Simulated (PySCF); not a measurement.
What PBE0 and B3LYP cost for C6H13BO2

C6H13BO2 (SMILES CC(C)(C)B1OCCO1) has 22 atoms, and is taken here as neutral and with spin multiplicity 1. An NMR calculation at the B3LYP/pcSseg-1 level (218 basis functions) needed 32 s in PySCF, on 1 thread of an Arm Neoverse V2. Every run below took under a minute.

Neighbour distances include: C–O 1.42 Å, B–O 1.37 Å, C–C 1.53 to 1.54 Å, B–C 1.58 Å. NMR calculations, computed with PySCF 2.14.0 (with in-house routines). Settings: pcSseg-1 (218 functions); density fitting. Each one ran with 1 thread of an Arm Neoverse V2.

Method  Mean C shielding (ppm)  Mean H shielding (ppm)  HOMO–LUMO gap (eV)  Wall time  Notes
B3LYP   138.7                   29.45                   8.57                32 s
PBE0    145.3                   29.27                   9.07                36 s       continuum solvent, dimethylsulfoxide; also field gradients

No cost ratio is given, since the runs differ in settings.

Each time is the wall time of a single run on a shared host, where other jobs can slow it. The results hold for the settings shown, and need not be converged.
